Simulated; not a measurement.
# Timings for CH7FSeSi2: r²SCAN, MP2 and more

CH7FSeSi2 (SMILES C[SiH](F)[Se][SiH3]) has 12 atoms, and is taken here as neutral and with spin multiplicity 1. A run at the MP2/def2-TZVPP level (292 basis functions) took 6.3 s, on 4 threads of an Arm Neoverse V1. Every run below took under a minute.

Neighbour distances include: Si–Se 2.28 to 2.30 Å, Si–F 1.63 Å, Si–C 1.86 Å, Si–H 1.49 Å. Single points, run with an electronic-structure code. Hardware for each run: 4 threads of an Arm Neoverse V1.
- MP2 (def2-TZVPP, 292 functions; 21 frozen orbitals): 6.3 s; energy −3120.25936 hartree, correlation energy −0.94940 hartree
- CCSD(T) (def2-SVP, 131 functions; 21 frozen orbitals): 14 s; energy −3119.46182 hartree, correlation energy −0.83519 hartree

No ratio is drawn from the two times, since the runs differ in settings.

Another geometry was used too. Neighbour distances include: Si–Se 2.28 to 2.29 Å, Si–F 1.62 Å, Si–C 1.89 Å, Si–H 1.45 to 1.46 Å. Single point with forces, computed with an electronic-structure code. Settings: def2-QZVPPD (610 functions). B3LYP took 31 s on 4 threads of an Arm Neoverse V2. Result: energy −3123.07143 hartree, HOMO–LUMO gap 6.09 eV, dipole 1.62 D.

Neighbour distances include: Si–Se 2.28 to 2.29 Å, Si–F 1.62 Å, Si–C 1.89 Å, Si–H 1.45 to 1.46 Å. Single point, computed with an electronic-structure code. Settings: def2-SVP (131 functions); no search from other starts. r²SCAN-D4 took 1.7 s on 4 threads of an Arm Neoverse V1. Result: energy −3122.10589 hartree.

The MP2/def2-TZVPP run was launched with `dft run input.yaml --threads 4 --pin off --max-ram 7830MiB --events-out events.jsonl --progress --plain --runs-dir runs`.

Each time is the wall time of a single run on a shared host, where other jobs can slow it. The program was a development build of December 2026, and later builds may differ in speed. Unless noted, its times include a search for a lower state from other starts. The results hold for the settings shown, and need not be converged.
